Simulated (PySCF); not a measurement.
# CH7GeNOSi at 2 levels of theory: results, times and hardware

CH7GeNOSi (SMILES O=C[N]([SiH3])[GeH3]) has 12 atoms, and is taken here as neutral and with spin multiplicity 1. A run at the PBE0-D3(BJ)/ma-def2-TZVP level (240 basis functions) needed 18 s in PySCF, on 1 thread of an Intel Xeon Platinum 8488C (Sapphire Rapids).

Neighbour distances include: Ge–N 1.89 Å, Si–N 1.75 Å, C–O 1.22 Å, C–N 1.33 Å. Single points, run with PySCF 2.14.0 (with in-house routines). Settings: ma-def2-TZVP (240 functions); density fitting. Hardware for each run: 1 thread of an Intel Xeon Platinum 8488C (Sapphire Rapids).
- BP86-D3(BJ): 34 s; energy −2539.20246 hartree, HOMO–LUMO gap 5.07 eV, dipole 2.56 D
- PBE0-D3(BJ): 18 s; energy −2538.31823 hartree, HOMO–LUMO gap 7.56 eV, dipole 2.72 D

At the same numerical settings on the same kind of machine, PBE0-D3(BJ) took about 0.53 times as long as BP86-D3(BJ). A ratio under one can come from fewer iterations or a quieter host.

Times are wall-clock times, each measured once on a shared host, where other jobs can slow it. The results hold for the settings shown, and need not be converged.
